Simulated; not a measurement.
# The cost of calculations on SnGeH3ClF

SnGeH3ClF has 7 atoms, and is taken here as neutral and with spin multiplicity 2. A run at the r²SCAN-D4/def2-SVP level (105 basis functions) took 5.1 s, on 2 threads of an Arm Neoverse V2. Every run below took under ten seconds.

Neighbour distances: Sn–Cl 2.35 Å, Ge–F 2.05 Å, Ge–H 1.64 Å. No bond of normal length joins SnCl, GeHF, H and H, which come within 1.20 Å. Single points, run with an electronic-structure code. Settings: unrestricted. Hardware for each run: 2 threads of an Arm Neoverse V2.

| Method | Basis | Energy (hartree) | Wall time | Notes |
| --- | --- | --- | --- | --- |
| r²SCAN-D4 | def2-SVP (105 functions) | −2852.66303 | 5.1 s | no search from other starts; core potential |
| HF | STO-3G (62 functions) | −8569.26673 | 1.9 s |  |

No ratio is drawn from the two times, since the runs differ in settings.

The r²SCAN-D4/def2-SVP run was launched with `dft run input.yaml --threads 2 --pin off --max-ram 4350MiB --events-out events.jsonl --progress --plain --runs-dir runs`.

Times are wall-clock times, each measured once on a host shared with other jobs, which makes it rough. The program was a development build of December 2026, and later builds may differ in speed. Unless noted, its times include a search for a lower state from other starts. The results hold for the settings shown, and need not be converged.
